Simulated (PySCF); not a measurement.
# What KT3 and PBE0 cost for C5H7BClNSi

C5H7BClNSi (SMILES Cc1bncc([SiH3])c1Cl) has 16 atoms, and is taken here as neutral and with spin multiplicity 1. A run at the PBE0/def2-SVP level (169 basis functions) took 12 s in PySCF, on 1 thread of an Intel Xeon 6975P-C (Granite Rapids). Every run below took under a minute.

Neighbour distances include: C–Cl 1.73 Å, Si–C 1.88 Å, C–N 1.33 Å, C–C 1.39 to 1.49 Å. Single point, computed with PySCF 2.14.0 (with in-house routines). Settings: def2-SVP (169 functions); density fitting; continuum solvent, tetrahydrofuran. PBE0 took 12 s on 1 thread of an Intel Xeon 6975P-C (Granite Rapids). Result: energy −1022.97186 hartree, HOMO–LUMO gap 4.86 eV, dipole 2.17 D.

The geometry is the same as above. NMR calculation with field gradients, computed with PySCF 2.14.0 (with in-house routines). Settings: pcSseg-1 (202 functions); density fitting; continuum solvent, tetrahydrofuran. KT3 took 28 s on 1 thread of an Intel Xeon 6975P-C (Granite Rapids). Result: mean C shielding 75.7 ppm, mean H shielding 27.81 ppm, HOMO–LUMO gap 2.86 eV.

Times are wall-clock times, each measured once on a host shared with other jobs, which makes it rough. The results hold for the settings shown, and need not be converged.
